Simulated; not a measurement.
# C3H6NaO: results and run times by method

C3H6NaO has 11 atoms, and is taken here with a charge of +1 and with spin multiplicity 1. A run at the MP2/def2-QZVPP level (461 basis functions) took 41 s, on 4 threads of an Intel Xeon at 2.5 GHz (Skylake/Cascade Lake).

Neighbour distances: Na–O 2.12 Å, C–O 1.23 Å, C–C 1.49 Å, C–H 1.09 to 1.10 Å. Single points, computed with an electronic-structure code. Hardware for each run: 4 threads of an Intel Xeon at 2.5 GHz (Skylake/Cascade Lake).

| Method | Basis | Energy (hartree) | Correlation energy (hartree) | Wall time | Notes |
| --- | --- | --- | --- | --- | --- |
| LDA | def2-TZVPP | −352.86556 | – | 2.7 s |  |
| PBE-D4 | def2-TZVPP | −355.01286 | – | 3.8 s |  |
| r²SCAN-D4 | def2-TZVPP | −355.23175 | – | 5.8 s |  |
| B3LYP-D4 | def2-TZVPP | −355.39754 | – | 5.5 s |  |
| PBE0-D4 | def2-SVP (101 functions) | −354.77271 | – | 1.9 s |  |
| ωB97M-V | def2-TZVPP | −355.26778 | – | 13 s |  |
| B2PLYP | def2-TZVPP | −355.14090 | – | 11 s | 5 frozen orbitals |
| MP2 | def2-QZVPP (461 functions) | −354.75065 | −0.96859 | 41 s | 5 frozen orbitals |
| CCSD(T) | def2-TZVPP | −354.72883 | −0.96238 | 3.0 min | 5 frozen orbitals |

On like hardware and at like settings, ωB97M-V/def2-TZVPP took about 3.4 times as long as PBE-D4/def2-TZVPP, B2PLYP/def2-TZVPP about 2.9 times and CCSD(T)/def2-TZVPP about 47 times. No ratio to PBE-D4/def2-TZVPP is drawn for PBE0-D4/def2-SVP or MP2/def2-QZVPP, since the runs differ in settings.

The MP2/def2-QZVPP run was launched with `dft run input.yaml --threads 4 --pin off --max-ram 10240MiB --backend cpu --events-out ev --progress --plain --runs-dir out`.

Times are wall-clock times, each measured once on a shared host, where other jobs can slow it. The program was a development build of December 2026, and later builds may differ in speed. Unless noted, its times include a search for a lower state from other starts. The results hold for the settings shown, and need not be converged.
